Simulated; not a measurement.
# Timings for Mg4Se4: PBE, RPA@PBE and more

Mg4Se4 has 8 atoms, and is taken here as neutral and with spin multiplicity 1. A run at the RPA@PBE/def2-TZVP level (320 basis functions) needed 24 s, on 4 threads of an Arm Neoverse V1, building on an earlier run.

Neighbour distances: Mg–Se 2.41 Å. Single points, run with an electronic-structure code. Settings: no search from other starts. Each run used 4 threads of an Arm Neoverse V1.

| Method | Basis | Energy (hartree) | Correlation energy (hartree) | HOMO–LUMO gap (eV) | Wall time | Notes |
| --- | --- | --- | --- | --- | --- | --- |
| PBE-D4 | def2-TZVP (320 functions) | −10405.02558 | – | 2.56 | 11 s | started from an earlier run; also forces |
| r²SCAN-D4 | def2-TZVP (320 functions) | −10406.82165 | – | 2.96 | 17 s | started from an earlier run |
| HF | STO-3G (108 functions) | −10283.19642 | – | 12.84 | 1.1 s |  |
| BHLYP-D4 | def2-TZVP (320 functions) | −10406.93367 | – | 5.73 | 21 s | started from an earlier run |
| PBE0-D4 | def2-TZVP (320 functions) | −10405.41370 | – | 4.16 | 21 s | started from an earlier run |
| MP2 | def2-TZVP (320 functions) | −10400.08787 | −1.82273 | – | 25 s | 40 frozen orbitals; started from an earlier run |
| RPA@PBE | def2-TZVP (320 functions) | −10400.88132 | −2.71300 | – | 24 s | 40 frozen orbitals; started from an earlier run |

No ratio to PBE-D4/def2-TZVP is drawn for the higher levels, since the runs differ in settings.

The RPA@PBE/def2-TZVP run was launched with `dft run in.yaml --threads 4 --pin off --events-out ev --progress --plain --max-ram 4787MiB`.

Each time is the wall time of a single run on a shared host, where other jobs can slow it. The program was a development build of December 2026, and later builds may differ in speed. The results hold for the settings shown, and need not be converged.
